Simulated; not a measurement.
The cost of calculations on CH5GaO

CH5GaO has 8 atoms, and is taken here as neutral and with spin multiplicity 1. A run at the CCSD(T)/def2-TZVPP level (180 basis functions) needed 43 s, on 2 threads of an Intel Xeon Platinum 8259CL (Cascade Lake). Every run below took under a minute.

Neighbour distances include: Ga–O 1.79 Å, Ga–C 1.96 Å, Ga–H 1.56 Å, O–H 0.96 Å. Single points, run with an electronic-structure code. Each one ran with 2 threads of an Intel Xeon Platinum 8259CL (Cascade Lake).

Method     Basis                       Energy (hartree)  Correlation energy (hartree)  HOMO–LUMO gap (eV)  Wall time  Notes
LDA        def2-TZVPP (180 functions)  −2037.30114       –                             –                   1.3 s
PBE-D4     def2-TZVPP (180 functions)  −2040.84012       –                             –                   1.9 s
B97M-V     def2-TZVPP (180 functions)  −2040.87859       –                             –                   7.5 s
r²SCAN-D4  def2-TZVPP (180 functions)  −2041.19749       –                             –                   3.1 s
HF         STO-3G (33 functions)       −2015.04178       –                             –                   0.25 s
B3LYP-D4   def2-TZVPP (180 functions)  −2041.33474       –                             –                   2.9 s
PBE0-D4    def2-TZVPP (180 functions)  −2040.88680       –                             7.37                3.0 s
ωB97M-V    def2-TZVPP (180 functions)  −2041.11139       –                             –                   8.0 s
B2PLYP     def2-TZVPP (180 functions)  −2040.81765       –                             –                   5.0 s      11 frozen orbitals
MP2        def2-QZVPP (353 functions)  −2039.95242       −0.93881                      –                   19 s       11 frozen orbitals
RPA@PBE    def2-TZVPP (180 functions)  −2039.96387       −1.04925                      –                   5.5 s      11 frozen orbitals
CCSD(T)    def2-TZVPP (180 functions)  −2039.66762       −0.70047                      –                   43 s       11 frozen orbitals

On like hardware and at like settings, B2PLYP/def2-TZVPP took about 2.5 times as long as PBE-D4/def2-TZVPP, RPA@PBE/def2-TZVPP about 2.8 times and CCSD(T)/def2-TZVPP about 22 times. No ratio to PBE-D4/def2-TZVPP is drawn for MP2/def2-QZVPP, since the runs differ in settings.

The CCSD(T)/def2-TZVPP run was launched with:
    dft run in.yaml --threads 2 --pin off --events-out ev --progress --plain --max-ram 4352MiB

Each time is the wall time of a single run on a shared host, where other jobs can slow it. The times of the program are those of a development build of December 2026. Unless noted, its times include a search for a lower state from other starts. The results hold for the settings shown, and need not be converged.
